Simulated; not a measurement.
# K6Nb8Sb2O24: results and run times by method

The system is a supercell of composition K6Nb8Sb2O24. A run at the HSE06 level (40 atoms, 1×1×1 shifted k mesh) finished in 15 s, on one NVIDIA GB200 GPU and 8 threads of an Arm Neoverse V2. Every run below took under a minute.

Cell: 40 atoms, edges of 7.973 Å, angles of 90°, 12.67 Å³ per atom. Single points with forces, populations and analysis of states, run with an electronic-structure code. Settings: a 1×1×1 shifted k mesh; spin-polarised; symmetry off. Each one ran with one NVIDIA GB200 GPU and 8 threads of an Arm Neoverse V2.
- r²SCAN (plane waves to 500 eV with PAW): 7.8 s; gap 0.16 eV, largest force 0.311 eV/Å, net moment 4.00 μB
- HSE06 (plane waves to 420 eV with PAW): 15 s; gap 0.79 eV, largest force 0.512 eV/Å, net moment 4.00 μB

No cost ratio is given, since the runs differ in settings. At one k point in this cell, the results of HSE06 may be off.

The HSE06 run was launched with `dft run in.yaml --threads 8 --pin off --max-ram 118750MiB --runs-dir r --events-out ev --progress --plain --backend cuda --devices 0, --max-vram 170GiB`.

Each time is the wall time of a single run on a shared host, where other jobs can slow it. Other jobs may have used the GPU too. The times of the program are those of a development build of December 2026. With spin, its times can include a search for a lower state. Gaps lie between the cell's highest filled and lowest empty level on the k mesh. The 1×1×1 mesh is coarse, and a denser one would cost more. The results hold for the settings shown, and need not be converged.
